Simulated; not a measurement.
Timings for HfNiP4: PBE and r²SCAN

The system is a crystal of composition HfNiP4. A run at the r²SCAN level (6 atoms, 12×12×4 k mesh) finished in 27 s, on 1 thread of an Intel Xeon Platinum 8488C (Sapphire Rapids). Every run below took under five minutes.

Cell: 6 atoms, space group P-3m1, edges of 3.199, 3.199 and 9.962 Å, angles of 90°, 90° and 120°, 14.72 Å³ per atom. Single points with forces and stress, run with an electronic-structure code. Settings: a 12×12×4 k mesh; no spin polarisation. Each one ran with 1 thread of an Intel Xeon Platinum 8488C (Sapphire Rapids).

Method  Basis        Gap (eV)  Pressure (GPa)  Largest force (eV/Å)  Wall time  Notes
PBE     PAW, 420 eV  none      0.0             0.004                 80 s       also bands on a path, DOS, Bader charges, populations and fields on a grid
r²SCAN  PAW, 500 eV  none      −1.6            0.116                 27 s

No ratio is drawn from the two times, since the runs differ in settings.

The r²SCAN run was launched with:
    dft run input.yaml --threads 1 --pin off --max-ram 2560MiB --backend cpu --events-out ev --progress --plain --runs-dir out

Each time is the wall time of a single run on a host shared with other jobs, which makes it rough. The program was a development build of December 2026, and later builds may differ in speed. The results hold for the settings shown, and need not be converged.
